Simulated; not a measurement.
# Ni8Si8O at 3 levels of theory: results, times and hardware

The system is a supercell of composition Ni8Si8O. A run at the r²SCAN level (17 atoms, 4×4×4 k mesh) took 16 s, on one NVIDIA H100 GPU and 2 threads of an AMD EPYC 7R13 (Zen 3).

Cell: 17 atoms, edges of 6.549, 7.599 and 6.160 Å, angles of 55.7°, 73.4° and 51°, 11.50 Å³ per atom. Single points with forces, run with an electronic-structure code. Settings: a 4×4×4 k mesh; no spin polarisation. Hardware for each run: one NVIDIA H100 GPU and 2 threads of an AMD EPYC 7R13 (Zen 3).
- LDA (plane waves to 420 eV with PAW (an earlier set)): 10 s; no gap, largest force 0.260 eV/Å
- PBEsol (plane waves to 420 eV with PAW (an earlier set)): 7.5 s; no gap, largest force 0.114 eV/Å
- r²SCAN (plane waves to 500 eV with PAW (an earlier set)): 16 s; no gap, largest force 0.295 eV/Å

No ratio to LDA is drawn for r²SCAN, since the runs differ in settings.

Times are wall-clock times, each measured once on a host shared with other jobs, which makes it rough. Other jobs may have used the GPU too. The times of the program are those of a development build of December 2026. The results hold for the settings shown, and need not be converged.
